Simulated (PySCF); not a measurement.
The cost of calculations on AcSF

AcSF has 3 atoms, and is taken here as neutral and with spin multiplicity 1. A run at the ωB97X level (119 basis functions) finished in 9.1 s in PySCF, on 2 threads of an Intel Xeon Platinum 8488C (Sapphire Rapids), building on an earlier run. Every run below took under ten seconds.

Neighbour distances: Ac–S 2.51 Å, Ac–F 2.17 Å. Single points with forces, run with PySCF 2.14.0. Settings: Ac Stuttgart RSC 1997 with ECP60, S def2-SVP, F def2-SVP (119 functions); density fitting; started from an earlier run. Each one ran with 2 threads of an Intel Xeon Platinum 8488C (Sapphire Rapids).

Method  Energy (hartree)  HOMO–LUMO gap (eV)  Dipole (D)  Wall time
PBE     −873.33012        1.62                8.19        8.4 s
ωB97X   −873.57321        6.84                9.99        9.1 s

No ratio is drawn from the two times, because of a start from an earlier run.

The ωB97X run was launched with:
    OMP_NUM_THREADS=2 python run.py

Each time is the wall time of a single run on a host shared with other jobs, which makes it rough. The results hold for the settings shown, and need not be converged.
